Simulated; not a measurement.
# TaW5C3 at 2 levels of theory: results, times and hardware

The system is a crystal of composition TaW5C3. A relaxation of cell and atoms at the r²SCAN level (9 atoms, 8×12×12 k mesh) needed 7.2 min, on 2 threads of an Intel Xeon 6975P-C (Granite Rapids).

Starting cell: 9 atoms, space group P31m, edges of 4.701, 5.300 and 5.300 Å, angles of 120°, 90° and 90°, 12.71 Å³ per atom. Relaxation of cell and atoms, computed with an electronic-structure code. Settings: plane waves to 500 eV with PAW; an 8×12×12 k mesh; no spin polarisation. r²SCAN took 7.2 min on 2 threads of an Intel Xeon 6975P-C (Granite Rapids). Result: relaxed volume 12.68 Å³/atom, no gap.

Starting cell: 9 atoms, space group P31m, edges of 4.691, 5.273 and 5.273 Å, angles of 120°, 90° and 90°, 12.55 Å³ per atom. Relaxation of cell and atoms, computed with an electronic-structure code. Settings: plane waves to 420 eV with PAW; an 8×12×12 k mesh; no spin polarisation. PBEsol took 4.6 min on 2 threads of an Arm Neoverse V2. Result: relaxed volume 12.52 Å³/atom, no gap.

The r²SCAN run was launched with `dft run input.yaml --threads 2 --pin off --max-ram 5120MiB --backend cpu --events-out ev --progress --plain --runs-dir out`.

Times are wall-clock times, each measured once on a host shared with other jobs, which makes it rough. The program was a development build of December 2026, and later builds may differ in speed. Results belong to these settings; their convergence is not shown here.
